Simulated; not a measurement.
# Timings for Ir4: PBE, RPA@PBE and more

Ir4 has 4 atoms, and is taken here with a charge of +1 and with spin multiplicity 2. A run at the RPA@PBE/def2-TZVP level (160 basis functions) finished in 16 s, on 4 threads of an Arm Neoverse V1, building on an earlier run. Every run below took under five minutes.

Neighbour distances: Ir–Ir 2.39 to 2.52 Å. Single points, run with an electronic-structure code. Settings: def2-TZVP (160 functions); unrestricted; no search from other starts; core potential; started from an earlier run. Hardware for each run: 4 threads of an Arm Neoverse V1.

| Method | Energy (hartree) | Correlation energy (hartree) | Wall time | Notes |
| --- | --- | --- | --- | --- |
| PBE-D4 | −417.32402 | – | 9.5 s |  |
| revPBE-D4 | −417.48279 | – | 13 s |  |
| B97M-V | −417.01756 | – | 1.8 min |  |
| r²SCAN-D4 | −417.28678 | – | 54 s |  |
| PBE0-D4 | −417.03339 | – | 36 s | also forces |
| PBE-QIDH | −416.31410 | – | 80 s | no frozen orbitals |
| MP2 | −415.18137 | −1.65388 | 34 s | no frozen orbitals |
| RPA@PBE | −415.71068 | −2.42917 | 16 s | no frozen orbitals |

No ratio to PBE-D4 is drawn for the higher levels, because of different settings or a start from an earlier run. ⟨S²⟩ of the unrestricted determinant reaches 3.50, against 0.75 for a pure spin state.

The RPA@PBE run was launched with `dft run in.yaml --threads 4 --pin off --events-out ev --progress --plain --max-ram 3916MiB`.

Each time is the wall time of a single run on a shared host, where other jobs can slow it. The program was a development build of December 2026, and later builds may differ in speed. The results hold for the settings shown, and need not be converged.
